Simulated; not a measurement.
The cost of calculations on CH10MnNO5

CH10MnNO5 has 18 atoms, and is taken here with a charge of +3 and with spin multiplicity 4, which need not be its ground state. A run at the MP2/def2-TZVP level (322 basis functions) finished in 36 s, on 6 threads of an Intel Xeon at 2.5 GHz, building on an earlier run. Every run below took under a minute.

Neighbour distances: Mn–O 1.95 to 2.06 Å, Mn–C 1.87 Å, C–N 1.20 Å, O–H 0.99 Å. Single points, run with an electronic-structure code. Settings: unrestricted; no search from other starts. Each one ran with 6 threads of an Intel Xeon at 2.5 GHz.

Method     Basis                      Energy (hartree)  Correlation energy (hartree)  Wall time  Notes
PBE-D4     def2-TZVP (322 functions)  −1624.29272       –                             15 s       started from an earlier run
r²SCAN-D4  def2-TZVP (322 functions)  −1624.77108       –                             28 s       started from an earlier run
HF         6-31G (110 functions)      −1620.78406       –                             6.0 s
B3LYP-D4   6-31G (110 functions)      −1624.59971       –                             9.1 s
HSE06-D4   def2-TZVP (322 functions)  −1624.22857       –                             38 s       started from an earlier run; also forces
PBE0-D4    def2-TZVP (322 functions)  −1624.25730       –                             39 s       started from an earlier run
B2PLYP     def2-TZVP (322 functions)  −1624.45612       –                             41 s       12 frozen orbitals; started from an earlier run
MP2        def2-TZVP (322 functions)  −1623.16547       −1.92105                      36 s       12 frozen orbitals; started from an earlier run

With matching settings and hardware, B3LYP-D4/6-31G took about 1.5 times as long as HF/6-31G. No ratio to HF/6-31G is drawn for the other higher levels, since the runs differ in settings. ⟨S²⟩ of the unrestricted determinant reaches 5.07, against 3.75 for a pure spin state.

The MP2/def2-TZVP run was launched with:
    dft run in.yaml --threads 6 --pin off --events-out ev --progress --plain --max-ram 7833MiB

Times are wall-clock times, each measured once on a shared host, where other jobs can slow it. The program was a development build of December 2026, and later builds may differ in speed. Results belong to these settings; their convergence is not shown here.
